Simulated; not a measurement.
# The cost of calculations on MoO3

MoO3 has 4 atoms, and is taken here as neutral and with spin multiplicity 5, which need not be its ground state. A run at the CCSD(T)/def2-TZVPP level (149 basis functions) finished in 70 s, on 4 threads of an Intel Xeon Platinum 8375C (Ice Lake), building on an earlier run.

Neighbour distances: Mo–O 1.68 to 2.11 Å, O–O 1.32 Å. Single points, run with an electronic-structure code. Settings: unrestricted; no search from other starts. Each run used 4 threads of an Intel Xeon Platinum 8375C (Ice Lake).

| Method | Basis | Energy (hartree) | Correlation energy (hartree) | Wall time | Notes |
| --- | --- | --- | --- | --- | --- |
| PBE-D4 | def2-TZVP (133 functions) | −293.70847 | – | 1.2 s | core potential; started from an earlier run |
| r²SCAN-D4 | def2-TZVP (133 functions) | −293.82829 | – | 2.3 s | core potential; started from an earlier run |
| HF | STO-3G (42 functions) | −4157.52380 | – | 1.3 s |  |
| CAM-B3LYP-D4 | def2-TZVP (133 functions) | −293.76446 | – | 2.1 s | core potential; started from an earlier run |
| HSE06-D4 | def2-TZVP (133 functions) | −293.62703 | – | 1.8 s | core potential; started from an earlier run |
| PBE0-D4 | def2-TZVP (133 functions) | −293.63693 | – | 1.6 s | core potential; started from an earlier run |
| B2PLYP | def2-TZVP (133 functions) | −293.63559 | – | 2.6 s | 3 frozen orbitals; core potential; started from an earlier run |
| MP2 | def2-TZVP (133 functions) | −293.20163 | −1.06179 | 1.4 s | 3 frozen orbitals; core potential; started from an earlier run |
| RPA@PBE | def2-TZVP (133 functions) | −293.63750 | −1.58480 | 2.1 s | 3 frozen orbitals; core potential; started from an earlier run |
| CCSD(T) | def2-TZVPP (149 functions) | −293.33063 | −1.18479 | 70 s | 3 frozen orbitals; core potential; started from an earlier run |

No ratio to PBE-D4/def2-TZVP is drawn for the higher levels, because of different settings or a start from an earlier run. ⟨S²⟩ of the unrestricted determinant reaches 6.57, against 6.00 for a pure spin state.

The CCSD(T)/def2-TZVPP run was launched with `dft run in.yaml --threads 4 --pin off --events-out ev --progress --plain --max-ram 3916MiB`.

Times are wall-clock times, each measured once on a shared host, where other jobs can slow it. The times of the program are those of a development build of December 2026. The results hold for the settings shown, and need not be converged.
